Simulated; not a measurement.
# The cost of calculations on VFe2Ga

The system is a crystal of composition VFe2Ga. A relaxation of cell and atoms at the r²SCAN level (4 atoms, 14×14×14 k mesh) needed 99 s, on 1 thread of an Arm Neoverse V1.

Starting cell: 4 atoms, space group Fm-3m, edges of 4.041 Å, angles of 60°, 11.67 Å³ per atom. Relaxations of cell and atoms, computed with an electronic-structure code. Settings: a 14×14×14 k mesh; no spin polarisation. Hardware for each run: 1 thread of an Arm Neoverse V1.
- PBE (plane waves to 420 eV with PAW): 29 s; relaxed volume 11.67 Å³/atom, no gap
- r²SCAN (plane waves to 500 eV with PAW): 99 s; relaxed volume 11.35 Å³/atom, gap 0.08 eV

No cost ratio is given, since the runs differ in settings.

The r²SCAN run was launched with `dft run input.yaml --threads 1 --pin off --max-ram 2560MiB --backend cpu --events-out ev --progress --plain --runs-dir out`.

Times are wall-clock times, each measured once on a host shared with other jobs, which makes it rough. The times of the program are those of a development build of December 2026. Gaps are read on the k mesh, which can miss the band edges. Results belong to these settings; their convergence is not shown here.
